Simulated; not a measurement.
# C2H10N2OSi at 2 levels of theory: results, times and hardware

C2H10N2OSi has 16 atoms, and is taken here as neutral and with spin multiplicity 1. A geometry optimisation at the BHLYP/STO-3G level (44 basis functions) finished in 2.0 min, on 1 thread of an Arm Neoverse V1. Every run below took under five minutes.

Neighbour distances at the start include: Si–O 1.68 Å, Si–N 1.82 Å, C–N 1.47 Å, Si–H 1.46 Å. Geometry optimisation, run with an electronic-structure code. Settings: STO-3G (44 functions). BHLYP took 2.0 min on 1 thread of an Arm Neoverse V1. Result: energy −549.55681 hartree, dipole 1.97 D.

Neighbour distances at the start include: Si–O 1.68 Å, Si–N 1.82 Å, C–N 1.47 Å, Si–H 1.46 Å. Geometry optimisation, run with an electronic-structure code. Settings: 6-31G* (114 functions). HF took 42 s on 2 threads of an Arm Neoverse V2. Result: energy −554.31914 hartree, dipole 1.66 D.

The BHLYP/STO-3G run was launched with `dft run input.yaml --threads 1 --pin off --max-ram 2048MiB --backend cpu --events-out ev --progress --plain --runs-dir out`.

Times are wall-clock times, each measured once on a shared host, where other jobs can slow it. The times of the program are those of a development build of December 2026. Unless noted, its times include a search for a lower state from other starts. The results hold for the settings shown, and need not be converged.
